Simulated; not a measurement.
CH5FSeSi2: results and run times by method

CH5FSeSi2 (SMILES FC[SiH]1[SiH2][Se]1) has 10 atoms, and is taken here as neutral and with spin multiplicity 1. A run at the CCSD(T)/def2-TZVPP level (264 basis functions) took 4.1 min, on 4 threads of an Arm Neoverse V2. Every run below took under five minutes.

Neighbour distances include: Si–Se 2.29 to 2.30 Å, Si–Si 2.25 Å, Si–C 1.89 Å, C–F 1.39 Å. Single points, run with an electronic-structure code. Each run used 4 threads of an Arm Neoverse V2.

Method     Basis                       Energy (hartree)  Correlation energy (hartree)  HOMO–LUMO gap (eV)  Dipole (D)  Wall time  Notes
PBE-D4     def2-TZVPP (264 functions)  −3120.80070       –                             4.68                0.38        2.7 s      also forces
r²SCAN-D4  def2-TZVPP (264 functions)  −3121.47331       –                             5.26                0.40        4.9 s      also forces
B3LYP-D4   def2-TZVPP (264 functions)  −3121.69015       –                             6.14                0.44        6.0 s      also forces
PBE0-D4    def2-TZVPP (264 functions)  −3120.93826       –                             6.61                –           3.9 s
ωB97X-V    def2-TZVPP (264 functions)  −3121.23957       –                             10.82               –           9.5 s
B2PLYP     def2-TZVPP (264 functions)  −3120.88328       –                             –                   –           6.5 s      21 frozen orbitals
MP2        def2-QZVPP (493 functions)  −3119.37805       −1.28183                      –                   –           25 s       21 frozen orbitals
CCSD(T)    def2-TZVPP (264 functions)  −3119.02873       −1.00319                      –                   –           4.1 min    21 frozen orbitals

On like hardware and at like settings, r²SCAN-D4/def2-TZVPP took about 1.8 times as long as PBE-D4/def2-TZVPP, and B3LYP-D4/def2-TZVPP about 2.2 times. No ratio to PBE-D4/def2-TZVPP is drawn for the other higher levels, since the runs differ in settings.

The CCSD(T)/def2-TZVPP run was launched with:
    dft run in.yaml --threads 4 --pin off --events-out ev --progress --plain --max-ram 10444MiB

Each time is the wall time of a single run on a host shared with other jobs, which makes it rough. The program was a development build of December 2026, and later builds may differ in speed. Unless noted, its times include a search for a lower state from other starts. Results belong to these settings; their convergence is not shown here.
